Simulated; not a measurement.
# C4H7BOSi at 2 levels of theory: results, times and hardware

C4H7BOSi (SMILES OC1=C([SiH3])C=CB1) has 14 atoms, and is taken here as neutral and with spin multiplicity 1. A run at the r²SCAN-D4/def2-SVP level (137 basis functions) needed 1.8 s, on 2 threads of an Intel Xeon 6975P-C (Granite Rapids). Every run below took under ten seconds.

Neighbour distances include: Si–C 1.87 Å, C–O 1.36 Å, C–C 1.34 to 1.49 Å, B–C 1.55 to 1.59 Å. Single points, computed with an electronic-structure code. Each one ran with 2 threads of an Intel Xeon 6975P-C (Granite Rapids).
- r²SCAN-D4 (def2-SVP, 137 functions; no search from other starts): 1.8 s; energy −545.67567 hartree, HOMO–LUMO gap 1.31 eV
- HF (STO-3G, 46 functions): 0.34 s; energy −537.44396 hartree

No cost ratio is given, since the runs differ in settings.

The r²SCAN-D4/def2-SVP run was launched with `dft run input.yaml --threads 2 --pin off --max-ram 5220MiB --events-out events.jsonl --progress --plain --runs-dir runs`.

Each time is the wall time of a single run on a shared host, where other jobs can slow it. The times of the program are those of a development build of December 2026. Unless noted, its times include a search for a lower state from other starts. The results hold for the settings shown, and need not be converged.
